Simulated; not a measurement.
# Eu2ZnTl: results and run times by method

The system is a crystal of composition Eu2ZnTl. A relaxation of cell and atoms at the r²SCAN level (4 atoms, 10×10×10 k mesh) took 8.4 min, on 1 thread of an Arm Neoverse V2.

Starting cell: 4 atoms, space group Fm-3m, edges of 5.475 Å, angles of 60°, 29.01 Å³ per atom. Relaxations of cell and atoms, computed with an electronic-structure code. Further output: populations. Settings: a 10×10×10 k mesh; spin-polarised.
- PBE (plane waves to 420 eV with PAW): 3.8 min on 1 thread of an Arm Neoverse V1; relaxed volume 29.17 Å³/atom, no gap
- r²SCAN (plane waves to 500 eV with PAW): 8.4 min on 1 thread of an Arm Neoverse V2; relaxed volume 28.74 Å³/atom, no gap

No ratio is drawn from the two times, since the runs differ in hardware and settings.

The r²SCAN run was launched with `dft run input.yaml --threads 1 --pin off --max-ram 2560MiB --backend cpu --events-out ev --progress --plain --runs-dir out`.

Times are wall-clock times, each measured once on a host shared with other jobs, which makes it rough. The program was a development build of December 2026, and later builds may differ in speed. With spin, its times can include a search for a lower state. Some runs may not have reached the lowest state. Results belong to these settings; their convergence is not shown here.
